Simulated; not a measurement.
# How long does CCSD(T) take for CH6FGaN2?

CH6FGaN2 (SMILES C[NH][Ga]([NH2])[F]) has 11 atoms, and is taken here as neutral and with spin multiplicity 1. A run at the CCSD(T)/def2-TZVPP level (256 basis functions) finished in 5.6 min, on 4 threads of an Arm Neoverse V1.

Neighbour distances include: Ga–F 1.76 Å, Ga–N 1.80 to 1.81 Å, C–N 1.44 Å, N–H 1.01 Å. Single points, computed with an electronic-structure code. Each one ran with 4 threads of an Arm Neoverse V1.

| Method | Basis | Energy (hartree) | Correlation energy (hartree) | HOMO–LUMO gap (eV) | Dipole (D) | Wall time | Notes |
| --- | --- | --- | --- | --- | --- | --- | --- |
| LDA | def2-TZVPP (256 functions) | −2171.16106 | – | 4.17 | – | 1.4 s |  |
| BLYP-D4 | def2-TZVPP (256 functions) | −2176.12530 | – | 4.13 | – | 2.3 s |  |
| B97M-V | def2-TZVPP (256 functions) | −2175.67877 | – | 4.68 | – | 13 s |  |
| r²SCAN-D4 | def2-TZVPP (256 functions) | −2175.97211 | – | 4.91 | 2.82 | 6.5 s | also forces |
| CAM-B3LYP-D4 | def2-TZVPP (256 functions) | −2176.14329 | – | 8.82 | – | 4.6 s |  |
| HSE06-D4 | def2-TZVPP (256 functions) | −2175.57450 | – | 5.75 | – | 4.0 s |  |
| PBE0-D4 | def2-TZVPP (256 functions) | −2175.58753 | – | 6.53 | – | 3.7 s |  |
| PBE-QIDH | def2-TZVPP (256 functions) | −2175.21825 | – | – | – | 7.5 s | 13 frozen orbitals |
| MP2 | def2-QZVPP (497 functions) | −2174.58702 | −1.39488 | – | – | 31 s | 13 frozen orbitals |
| RPA@PBE | def2-TZVPP (256 functions) | −2174.74423 | −1.68014 | – | – | 9.0 s | 13 frozen orbitals |
| CCSD(T) | def2-TZVPP (256 functions) | −2174.27799 | −1.13909 | – | – | 5.6 min | 13 frozen orbitals |

At the same numerical settings on the same kind of machine, PBE-QIDH/def2-TZVPP took about 5.4 times as long as LDA/def2-TZVPP, RPA@PBE/def2-TZVPP about 6.4 times and CCSD(T)/def2-TZVPP about 240 times. No ratio to LDA/def2-TZVPP is drawn for r²SCAN-D4/def2-TZVPP or MP2/def2-QZVPP, since the runs differ in settings.

The CCSD(T)/def2-TZVPP run was launched with `dft run in.yaml --threads 4 --pin off --events-out ev --progress --plain --max-ram 10444MiB`.

Times are wall-clock times, each measured once on a host shared with other jobs, which makes it rough. The program was a development build of December 2026, and later builds may differ in speed. Unless noted, its times include a search for a lower state from other starts. The results hold for the settings shown, and need not be converged.
